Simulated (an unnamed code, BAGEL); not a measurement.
# The cost of calculations on C4H4F

C4H4F has 9 atoms, and is taken here with a charge of +2 and with spin multiplicity 2. A run at the PBE0/def2-TZVPD level (224 basis functions) finished in 34 s in the unnamed code, on 1 thread of an Intel Xeon Platinum 8488C (Sapphire Rapids). Every run below took under a minute.

Neighbour distances: C–F 1.26 Å, C–C 1.35 to 1.45 Å, C–H 1.09 to 1.10 Å. Single point, run with the unnamed code. Settings: def2-TZVPD (224 functions); unrestricted. PBE0 took 34 s on 1 thread of an Intel Xeon Platinum 8488C (Sapphire Rapids). Result: energy −253.43951 hartree.

Another geometry was used too. Neighbour distances: C–F 1.26 Å, C–C 1.37 to 1.43 Å, C–H 1.07 to 1.10 Å. Single point, computed with BAGEL 1.2.2. Settings: def2-SVP (90 functions); restricted open-shell; density fitting with qzvpp-jkfit. HF took 8.7 s on 1 thread of an Arm Neoverse V2. Result: energy −251.99694 hartree.

The PBE0/def2-TZVPD run was launched with `dft run input.yaml --threads 1 --pin off --max-ram 2610MiB --events-out events.jsonl --progress --plain --runs-dir runs`.

Each time is the wall time of a single run on a host shared with other jobs, which makes it rough. The unnamed code was a development build of December 2026, and later builds may differ in speed. Unless noted, its times include a search for a lower state from other starts. The results hold for the settings shown, and need not be converged.
